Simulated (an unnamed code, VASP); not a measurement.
# How long does r²SCAN take for Hf4O8?

The system is a slab of composition Hf4O8. A relaxation of the atoms at the r²SCAN level (12 atoms, 8×8×1 k mesh) finished in 4.8 min in the unnamed code, on 4 threads of an Arm Neoverse V2.

Starting cell: 12 atoms, edges of 3.586, 3.586 and 23.837 Å, angles of 90°. Relaxation of the atoms, run with the unnamed code. Further output: fields on a grid. Settings: plane waves to 500 eV with PAW (an earlier set); an 8×8×1 k mesh; no spin polarisation. r²SCAN took 4.8 min on 4 threads of an Arm Neoverse V2. Result: gap 4.30 eV.

Another structure of this composition, at the start: 12 atoms, edges of 3.619, 6.356 and 18.760 Å, angles of 90°. Relaxation of the atoms, run with VASP 6.6.1. Settings: plane waves to 520 eV with PAW (Hf_pv, O); an 8×4×1 k mesh; no spin polarisation; PBE with 1 MPI rank on an Intel Xeon (Emerald Rapids). Result: gap 4.15 eV.

The r²SCAN run was launched with `dft run input.yaml --threads 4 --pin off --max-ram 10240MiB --backend cpu --events-out ev --progress --plain --runs-dir out`.

Each time is the wall time of a single run on a host shared with other jobs, which makes it rough. The unnamed code was a development build of December 2026, and later builds may differ in speed. Gaps lie between the cell's highest filled and lowest empty level on the k mesh. Results belong to these settings; their convergence is not shown here.
